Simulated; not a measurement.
# How long does HSE06 take for Si12O25?

The system is a supercell of composition Si12O25. A run at the HSE06 level (37 atoms, 1×1×1 shifted k mesh) needed 21 s, on 8 threads of an Arm Neoverse V2. Every run below took under a minute.

Cell: 37 atoms, edges of 7.454, 7.454 and 10.042 Å, angles of 70.3°, 70.3° and 71.4°, 13.00 Å³ per atom. Single points with forces, run with an electronic-structure code. Settings: no spin polarisation. Each run used 8 threads of an Arm Neoverse V2.

| Method | Basis | k mesh | Gap (eV) | Largest force (eV/Å) | Wall time |
| --- | --- | --- | --- | --- | --- |
| LDA | PAW (an earlier set), 420 eV | 1×1×1 shifted | 4.55 | 0.764 | 1.7 s |
| PBE | PAW (an earlier set), 420 eV | 2×2×2 shifted | 4.69 | 0.014 | 5.0 s |
| r²SCAN | PAW (an earlier set), 500 eV | 1×1×1 shifted | 5.41 | 0.456 | 3.6 s |
| HSE06 | PAW (an earlier set), 420 eV | 1×1×1 shifted | 7.17 | 1.140 | 21 s |

With matching settings and hardware, HSE06 took about 12 times as long as LDA. No ratio to LDA is drawn for r²SCAN, since the runs differ in settings. The gap is 2.62 eV wider with HSE06 than with LDA.

The HSE06 run was launched with `dft run input.yaml --threads 8 --pin off --max-ram 18841MiB --backend cpu --events-out ev --progress --plain --runs-dir out`.

Times are wall-clock times, each measured once on a shared host, where other jobs can slow it. The program was a development build of December 2026, and later builds may differ in speed. Gaps lie between the cell's highest filled and lowest empty level on the k mesh. The 1×1×1 mesh is coarse, and a denser one would cost more. The results hold for the settings shown, and need not be converged.
